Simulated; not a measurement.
# How long does r²SCAN take for Pb2Sn3Se5?

The system is a crystal of composition Pb2Sn3Se5. A run at the r²SCAN level (10 atoms, 12×12×12 k mesh) needed 5.9 min, on 4 threads of an Intel Xeon Platinum 8259CL (Cascade Lake). Every run below took under ten minutes.

Cell: 10 atoms, space group I4/mmm, edges of 15.626 Å, angles of 164.1°, 164.1° and 22.6°, 28.77 Å³ per atom. Single points with forces and stress, run with an electronic-structure code. Settings: no spin polarisation. Each one ran with 4 threads of an Intel Xeon Platinum 8259CL (Cascade Lake).
- LDA (plane waves to 420 eV with PAW; 12×12×12 mesh; also bands on a path, DOS, Bader charges, populations and fields on a grid): 4.6 min; gap 0.16 eV, pressure −4.1 GPa, largest force 0.018 eV/Å
- PBE (plane waves to 420 eV with PAW; 6×6×6 mesh): 11 s; gap 0.16 eV, pressure −0.1 GPa, largest force 0.012 eV/Å
- r²SCAN (plane waves to 500 eV with PAW; 12×12×12 mesh; also bands on a path, DOS, Bader charges and populations): 5.9 min; no gap, pressure −1.0 GPa, largest force 0.025 eV/Å

No ratio to PBE is drawn for r²SCAN, since the runs differ in settings.

The r²SCAN run was launched with `dft run input.yaml --threads 4 --pin off --max-ram 8192MiB --backend cpu --events-out ev --progress --plain --runs-dir out`.

Times are wall-clock times, each measured once on a host shared with other jobs, which makes it rough. The times of the program are those of a development build of December 2026. Gaps are read on the k mesh, which can miss the band edges. Results belong to these settings; their convergence is not shown here.
